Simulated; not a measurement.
# What PBEsol and r²SCAN cost for Zn5Ga3N3O5

The system is a periodic cell of composition Zn5Ga3N3O5. A run at the r²SCAN level (96 atoms, 1×1×1 shifted k mesh) took 10 s, on one NVIDIA H100 GPU and 4 threads of an AMD EPYC 7R13 (Zen 3). Every run below took under a minute.

Cell: 96 atoms, space group P1, edges of 9.680, 11.215 and 10.440 Å, angles of 90°, 11.81 Å³ per atom. Single point with forces, populations and analysis of states, run with an electronic-structure code. Settings: plane waves to 500 eV with PAW; a 1×1×1 shifted k mesh; no spin polarisation; symmetry off. r²SCAN took 10 s on one NVIDIA H100 GPU and 4 threads of an AMD EPYC 7R13 (Zen 3). Result: gap 1.18 eV, largest force 0.256 eV/Å.

Starting cell: 96 atoms, space group P1, edges of 9.636, 11.127 and 10.407 Å, angles of 90°, 11.62 Å³ per atom. Relaxation of the atoms and part of the cell, run with an electronic-structure code. Further output: populations. Settings: plane waves to 420 eV with PAW; a 1×1×1 shifted k mesh; no spin polarisation; symmetry off. PBEsol took 37 s on one NVIDIA H100 GPU and 4 threads of an AMD EPYC 7R13 (Zen 3). Result: relaxed volume 11.81 Å³/atom, gap 0.93 eV.

The r²SCAN run was launched with `dft run in.yaml --threads 4 --pin off --max-ram 42750MiB --runs-dir r --events-out ev --progress --plain --backend cuda --devices 0, --max-vram 37GiB`.

Times are wall-clock times, each measured once on a host shared with other jobs, which makes it rough. Other jobs may have used the GPU too. The program was a development build of December 2026, and later builds may differ in speed. Gaps are read on the k mesh, which can miss the band edges. The results hold for the settings shown, and need not be converged.
